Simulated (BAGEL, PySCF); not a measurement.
# Timings for GeNH2F2: HF and MP2

GeNH2F2 (SMILES [NH2][Ge]([F])[F]) has 6 atoms, and is taken here as neutral and with spin multiplicity 4, which need not be its ground state. A run at the MP2/ANO-RCC-VDZP level (79 basis functions) finished in 14 s in PySCF, on 1 thread of an Arm Neoverse V2. Every run below took under a minute.

Neighbour distances: Ge–F 1.74 Å, Ge–N 1.84 Å, N–H 1.01 Å. Single point, computed with PySCF 2.14.0. Settings: ANO-RCC-VDZP (79 functions); unrestricted; sfX2C. MP2 (12 frozen orbitals) took 14 s on 1 thread of an Arm Neoverse V2. Result: energy −2352.49198 hartree, correlation energy −0.78808 hartree.

The geometry is the same as above. Single point, run with BAGEL 1.2.2. Settings: def2-SVP (84 functions); unrestricted; density fitting with qzvpp-jkfit. HF took 6.9 s on 1 thread of an Arm Neoverse V2. Result: energy −2329.19632 hartree, dipole 2.02 D.

The MP2/ANO-RCC-VDZP run was launched with `OMP_NUM_THREADS=1 python input.py`.

Each time is the wall time of a single run on a host shared with other jobs, which makes it rough. Results belong to these settings; their convergence is not shown here.
